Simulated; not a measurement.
# What PBE and CCSD(T) cost for AlH3O3

AlH3O3 has 7 atoms, and is taken here with a charge of +1 and with spin multiplicity 2. A run at the CCSD(T)/def2-TZVPP level (177 basis functions) took 63 s, on 4 threads of an Intel Xeon Platinum 8375C (Ice Lake). Every run below took under five minutes.

Neighbour distances: Al–O 1.69 Å, O–H 0.96 Å. Single points, run with an electronic-structure code. Settings: unrestricted. Hardware for each run: 4 threads of an Intel Xeon Platinum 8375C (Ice Lake).

| Method | Basis | Energy (hartree) | Correlation energy (hartree) | Wall time | Notes |
| --- | --- | --- | --- | --- | --- |
| PBE-D4 | def2-TZVPP (177 functions) | −469.43237 | – | 7.5 s |  |
| r²SCAN-D4 | def2-TZVPP (177 functions) | −469.66611 | – | 14 s |  |
| B3LYP-D4 | def2-TZVPP (177 functions) | −469.81818 | – | 11 s |  |
| PBE0-D4 | def2-TZVPP (177 functions) | −469.42916 | – | 3.9 s |  |
| ωB97M-V | def2-TZVPP (177 functions) | −469.68888 | – | 35 s |  |
| B2PLYP | def2-TZVPP (177 functions) | −469.51478 | – | 28 s | 8 frozen orbitals |
| MP2 | def2-QZVPP (331 functions) | −468.98221 | −0.79774 | 40 s | 8 frozen orbitals |
| CCSD(T) | def2-TZVPP (177 functions) | −468.94801 | −0.78172 | 63 s | 8 frozen orbitals |

No ratio to PBE-D4/def2-TZVPP is drawn for the higher levels, because of different settings or searches for a lower state.

The CCSD(T)/def2-TZVPP run was launched with `dft run in.yaml --threads 4 --pin off --events-out ev --progress --plain --max-ram 10444MiB`.

Each time is the wall time of a single run on a shared host, where other jobs can slow it. The program was a development build of December 2026, and later builds may differ in speed. Unless noted, its times include a search for a lower state from other starts. Results belong to these settings; their convergence is not shown here.
